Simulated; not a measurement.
# C2H10OSi2 at 2 levels of theory: results, times and hardware

C2H10OSi2 (SMILES C[SiH2]C(O)[SiH3]) has 15 atoms, and is taken here as neutral and with spin multiplicity 1. A run at the r²SCAN-D4/def2-SVP level (128 basis functions) took 1.3 s, on 2 threads of an Intel Xeon 6975P-C (Granite Rapids).

Neighbour distances include: Si–C 1.89 to 1.91 Å, C–O 1.44 Å, Si–H 1.46 to 1.48 Å, O–H 0.96 Å. Single points, run with an electronic-structure code. Hardware for each run: 2 threads of an Intel Xeon 6975P-C (Granite Rapids).
- r²SCAN-D4 (def2-SVP, 128 functions; no search from other starts): 1.3 s; energy −735.97584 hartree, HOMO–LUMO gap 6.27 eV
- HF (STO-3G, 43 functions): 0.22 s; energy −725.69505 hartree

No cost ratio is given, since the runs differ in settings.

The r²SCAN-D4/def2-SVP run was launched with `dft run input.yaml --threads 2 --pin off --max-ram 5220MiB --events-out events.jsonl --progress --plain --runs-dir runs`.

Times are wall-clock times, each measured once on a shared host, where other jobs can slow it. The program was a development build of December 2026, and later builds may differ in speed. Unless noted, its times include a search for a lower state from other starts. Results belong to these settings; their convergence is not shown here.
